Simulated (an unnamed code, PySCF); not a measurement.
C2H13NSi3 at 4 levels of theory: results, times and hardware

C2H13NSi3 (SMILES C[SiH2]N([SiH3])[SiH2]C) has 19 atoms, and is taken here as neutral and with spin multiplicity 1. A run at the CCSD(T)/def2-SVP level (161 basis functions) finished in 34 s in the unnamed code, on 4 threads of an Arm Neoverse V1.

Neighbour distances: Si–N 1.76 to 1.77 Å, Si–C 1.88 Å, Si–H 1.49 to 1.50 Å, C–H 1.10 Å. Single points, run with the unnamed code. Hardware for each run: 4 threads of an Arm Neoverse V1.

Method   Basis                       Energy (hartree)  Correlation energy (hartree)  Wall time  Notes
MP2      def2-TZVPP (401 functions)  −1005.68943       −0.94972                      13 s       18 frozen orbitals
CCSD(T)  def2-SVP (161 functions)    −1005.15185       −0.88039                      34 s       18 frozen orbitals

No cost ratio is given, since the runs differ in settings.

Another geometry was used too. Neighbour distances: Si–N 1.75 Å, Si–C 1.89 Å, Si–H 1.46 to 1.47 Å, C–H 1.08 to 1.09 Å. NMR calculation with field gradients and fields on a grid, computed with PySCF 2.14.0 (with in-house routines). Settings: pcSseg-1 (188 functions); density fitting; PBE0. Result: mean C shielding 192.2 ppm, mean H shielding 28.89 ppm, HOMO–LUMO gap 7.54 eV.

Another geometry was used too. Neighbour distances: Si–N 1.74 to 1.75 Å, Si–C 1.90 Å, Si–H 1.46 to 1.47 Å, C–H 1.09 Å. Single point, computed with the unnamed code. Settings: def2-SVP (161 functions); no search from other starts. r²SCAN-D4 took 2.7 s on 4 threads of an Arm Neoverse V1. Result: energy −1006.80312 hartree.

The CCSD(T)/def2-SVP run was launched with:
    dft run input.yaml --threads 4 --pin off --max-ram 7830MiB --events-out events.jsonl --progress --plain --runs-dir runs

Each time is the wall time of a single run on a shared host, where other jobs can slow it. The times of the unnamed code are those of a development build of December 2026. Unless noted, its times include a search for a lower state from other starts. Results belong to these settings; their convergence is not shown here.
